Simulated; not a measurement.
# The cost of calculations on In2Sb3

In2Sb3 has 5 atoms, and is taken here as neutral and with spin multiplicity 2. A run at the CCSD(T)/def2-SVP level (130 basis functions) took 3.3 min, on 4 threads of an Arm Neoverse V2, building on an earlier run. Every run below took under five minutes.

Neighbour distances: Sb–Sb 2.68 Å, In–Sb 2.70 to 3.36 Å, In–In 2.97 Å. Single points, computed with an electronic-structure code. Settings: unrestricted; no search from other starts; core potential; started from an earlier run. Each run used 4 threads of an Arm Neoverse V2.

| Method | Basis | Energy (hartree) | Correlation energy (hartree) | Dipole (D) | Wall time | Notes |
| --- | --- | --- | --- | --- | --- | --- |
| PBE-D4 | def2-TZVP (250 functions) | −1101.17949 | – | 2.32 | 10 s | also forces |
| r²SCAN-D4 | def2-TZVP (250 functions) | −1101.58953 | – | – | 18 s |  |
| HF | def2-TZVP (250 functions) | −1096.33268 | – | – | 19 s |  |
| BHLYP-D4 | def2-TZVP (250 functions) | −1100.80954 | – | – | 88 s |  |
| PBE0-D4 | def2-TZVP (250 functions) | −1101.18863 | – | – | 28 s |  |
| CCSD(T) | def2-SVP (130 functions) | −1096.82149 | −0.51717 | – | 3.3 min | 20 frozen orbitals |

No ratio to PBE-D4/def2-TZVP is drawn for the higher levels, since the runs differ in settings. ⟨S²⟩ of the unrestricted determinant reaches 2.15, against 0.75 for a pure spin state.

The CCSD(T)/def2-SVP run was launched with `dft run in.yaml --threads 4 --pin off --events-out ev --progress --plain --max-ram 4787MiB`.

Each time is the wall time of a single run on a shared host, where other jobs can slow it. The program was a development build of December 2026, and later builds may differ in speed. The results hold for the settings shown, and need not be converged.
